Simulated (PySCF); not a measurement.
The cost of calculations on C5H7GdS2

C5H7GdS2 has 15 atoms, and is taken here as neutral and with spin multiplicity 1. A run at the CAM-B3LYP level (174 basis functions) needed 15 s in PySCF, on 4 threads of an Arm Neoverse V2, building on an earlier run. Every run below took under a minute.

Neighbour distances include: Gd–S 2.62 to 2.64 Å, Gd–C 2.66 to 2.68 Å, C–C 1.41 to 1.42 Å, S–H 1.36 Å. Single points with forces, run with PySCF 2.14.0. Settings: Gd lcecp-1-SVP with ECP53, C def2-SVP, H def2-SVP, S def2-SVP (174 functions); density fitting; 7 f electrons in the core, outside the multiplicity; started from an earlier run. Each one ran with 4 threads of an Arm Neoverse V2.

Method     Energy (hartree)  HOMO–LUMO gap (eV)  Dipole (D)  Wall time
HF         −1023.69299       9.83                1.80        6.3 s
CAM-B3LYP  −1026.64153       7.00                1.42        15 s

No ratio is drawn from the two times, because of a start from an earlier run.

The CAM-B3LYP run was launched with:
    OMP_NUM_THREADS=4 python run.py

Times are wall-clock times, each measured once on a shared host, where other jobs can slow it. The results hold for the settings shown, and need not be converged.
